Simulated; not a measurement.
# SiNH3 at 6 levels of theory: results, times and hardware

SiNH3 has 5 atoms, and is taken here as neutral and with spin multiplicity 1. A run at the CCSD(T)/def2-TZVPP level (115 basis functions) finished in 3.5 s, on 2 threads of an Arm Neoverse V2. Every run below took under ten seconds.

Neighbour distances: Si–N 1.56 Å, Si–H 1.49 Å, H–H 0.75 Å. No bond of normal length joins SiNH and H2, which come within 3.09 Å. Single points, run with an electronic-structure code. Settings: def2-TZVPP (115 functions). Each one ran with 2 threads of an Arm Neoverse V2.
- PBE-D4: 0.60 s; energy −345.70908 hartree
- r²SCAN-D4: 1.4 s; energy −345.85703 hartree
- B3LYP-D4: 0.70 s; energy −345.94586 hartree
- PBE0-D4: 0.70 s; energy −345.71870 hartree, HOMO–LUMO gap 5.57 eV
- ωB97M-V: 2.5 s; energy −345.86212 hartree
- CCSD(T) (6 frozen orbitals): 3.5 s; energy −345.37092 hartree, correlation energy −0.40931 hartree

With matching settings and hardware, ωB97M-V took about 1.9 times as long as r²SCAN-D4, and CCSD(T) about 2.6 times. No ratio to r²SCAN-D4 is drawn for B3LYP-D4 or PBE0-D4, because of a very short run.

The CCSD(T) run was launched with `dft run in.yaml --threads 2 --pin off --events-out ev --progress --plain --max-ram 4352MiB`.

Times are wall-clock times, each measured once on a host shared with other jobs, which makes it rough. The program was a development build of December 2026, and later builds may differ in speed. Unless noted, its times include a search for a lower state from other starts. Results belong to these settings; their convergence is not shown here.
